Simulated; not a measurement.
# BSiH3S at 2 levels of theory: results, times and hardware

BSiH3S (SMILES [SiH3]B=S) has 6 atoms, and is taken here as neutral and with spin multiplicity 3, which need not be its ground state. A run at the PBE0/def2-TZVPD level (153 basis functions) needed 85 s, on 2 threads of an Arm Neoverse V1. Every run below took under five minutes.

Neighbour distances: B–S 1.60 Å, B–Si 1.99 Å, Si–H 1.48 Å. Single point, run with an electronic-structure code. Settings: def2-TZVPD (153 functions); unrestricted. PBE0 took 85 s on 2 threads of an Arm Neoverse V1. Result: energy −713.92311 hartree.

Another geometry was used too. Neighbour distances: B–S 1.60 Å, B–Si 1.95 Å, Si–H 1.47 Å. Single point, run with an electronic-structure code. Settings: def2-SVP (65 functions); unrestricted; no search from other starts. r²SCAN-D4 took 5.7 s on 2 threads of an Arm Neoverse V1. Result: energy −713.88447 hartree.

The PBE0/def2-TZVPD run was launched with `dft run input.yaml --threads 2 --pin off --max-ram 4350MiB --events-out events.jsonl --progress --plain --runs-dir runs`.

Times are wall-clock times, each measured once on a host shared with other jobs, which makes it rough. The program was a development build of December 2026, and later builds may differ in speed. Unless noted, its times include a search for a lower state from other starts. Results belong to these settings; their convergence is not shown here.
